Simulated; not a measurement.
# The cost of calculations on C4H6OS

C4H6OS (SMILES O=CC1CC1S) has 12 atoms, and is taken here as neutral and with spin multiplicity 1. A run at the CCSD(T)/def2-SVP level (118 basis functions) finished in 19 s, on 2 threads of an Arm Neoverse V2.

Neighbour distances include: C–S 1.80 Å, C–O 1.21 Å, C–C 1.48 to 1.54 Å, S–H 1.35 Å. Single points, run with an electronic-structure code. Hardware for each run: 2 threads of an Arm Neoverse V2.

| Method | Basis | Energy (hartree) | Correlation energy (hartree) | Wall time | Notes |
| --- | --- | --- | --- | --- | --- |
| MP2 | def2-TZVPP (281 functions) | −628.47317 | −1.06412 | 9.6 s | 10 frozen orbitals |
| CCSD(T) | def2-SVP (118 functions) | −627.94802 | −0.93725 | 19 s | 10 frozen orbitals |

No ratio is drawn from the two times, since the runs differ in settings.

Another geometry was used too. Neighbour distances include: C–S 1.81 Å, C–O 1.20 Å, C–C 1.47 to 1.51 Å, S–H 1.33 Å. Single point, run with an electronic-structure code. Settings: def2-SVP (118 functions); no search from other starts. r²SCAN-D4 took 2.6 s on 2 threads of an Arm Neoverse V2. Result: energy −628.95170 hartree, HOMO–LUMO gap 4.37 eV.

The CCSD(T)/def2-SVP run was launched with `dft run input.yaml --threads 2 --pin off --max-ram 5220MiB --events-out events.jsonl --progress --plain --runs-dir runs`.

Each time is the wall time of a single run on a shared host, where other jobs can slow it. The times of the program are those of a development build of December 2026. Unless noted, its times include a search for a lower state from other starts. The results hold for the settings shown, and need not be converged.
